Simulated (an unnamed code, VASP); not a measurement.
# Timings for In4PN3: PBE, HSE06 and more

The system is a crystal of composition In4PN3. A run at the HSE06 level (8 atoms, 6×6×2 k mesh) finished in 55 s in the unnamed code, on one NVIDIA H100 GPU and 2 threads of an AMD EPYC 7R13 (Zen 3).

Cell: 8 atoms, space group P3m1, edges of 3.679, 3.679 and 12.148 Å, angles of 90°, 90° and 120°, 17.79 Å³ per atom. Single points with forces, stress and bands on a path, run with the unnamed code. Settings: no spin polarisation.
- PBE (plane waves to 420 eV with PAW; 12×12×2 mesh): 20 s on 2 threads of an AMD EPYC 7R13 (Zen 3); no gap, pressure 3.1 GPa, largest force 0.126 eV/Å
- r²SCAN (plane waves to 500 eV with PAW; 12×12×2 mesh): 18 s on 2 threads of an AMD EPYC 7R13 (Zen 3); no gap, pressure 0.0 GPa, largest force 0.002 eV/Å
- HSE06 (plane waves to 420 eV with PAW; 6×6×2 mesh): 55 s on one NVIDIA H100 GPU and 2 threads of an AMD EPYC 7R13 (Zen 3); no gap, pressure −0.9 GPa, largest force 0.135 eV/Å

No ratio to PBE is drawn for r²SCAN or HSE06, since the runs differ in hardware or settings.

Starting cell: 8 atoms, space group P3m1, edges of 3.713, 3.713 and 12.284 Å, angles of 90°, 90° and 120°, 18.33 Å³ per atom. Relaxation of cell and atoms, run with VASP 6.6.1. Settings: plane waves to 660 eV with PAW (In_d, N, P); a 12×12×2 k mesh; no spin polarisation. r²SCAN result: relaxed volume 17.84 Å³/atom, no gap.

r²SCAN includes a first relaxation with PBE.

Each step of the r²SCAN (VASP) run was launched with `mpirun -np 1 vasp_std > vasp.out`.

Times are wall-clock times, each measured once on a shared host, where other jobs can slow it. Other jobs may have used the GPU too. The times of the unnamed code are those of a development build of December 2026. Results belong to these settings; their convergence is not shown here.
